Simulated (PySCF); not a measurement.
# C4H4NO3: results and run times by method

C4H4NO3 (SMILES CC(C#N)OC(=O)[O-]) has 12 atoms, and is taken here with a charge of −1 and with spin multiplicity 1. A TDDFT calculation at the PBE0/def2-SVPD level (201 basis functions) needed 28 s in PySCF, on 1 thread of an Arm Neoverse V2.

Neighbour distances: C–O 1.21 to 1.50 Å, C–N 1.15 Å, C–C 1.45 to 1.54 Å, C–H 1.09 to 1.11 Å. TDDFT calculations with polarisability, run with PySCF 2.14.0 (with in-house routines). Settings: density fitting. Each run used 1 thread of an Arm Neoverse V2.
- HCTH407 (pcseg-1, 132 functions; 1 singlet and 5 triplets; Tamm–Dancoff; continuum solvent, tetrahydrofuran): 10 s; lowest singlet excitation 4.94 eV, HOMO–LUMO gap 4.90 eV
- OLYP (def2-SVPD, 201 functions; 6 singlets and 5 triplets; Tamm–Dancoff): 43 s; lowest singlet excitation 3.80 eV, HOMO–LUMO gap 3.77 eV
- PBE0 (def2-SVPD, 201 functions; 6 singlets and 2 triplets): 28 s; lowest singlet excitation 5.59 eV, HOMO–LUMO gap 6.43 eV

No ratio to HCTH407/pcseg-1 is drawn for PBE0/def2-SVPD, since the runs differ in settings.

Times are wall-clock times, each measured once on a shared host, where other jobs can slow it. Results belong to these settings; their convergence is not shown here.
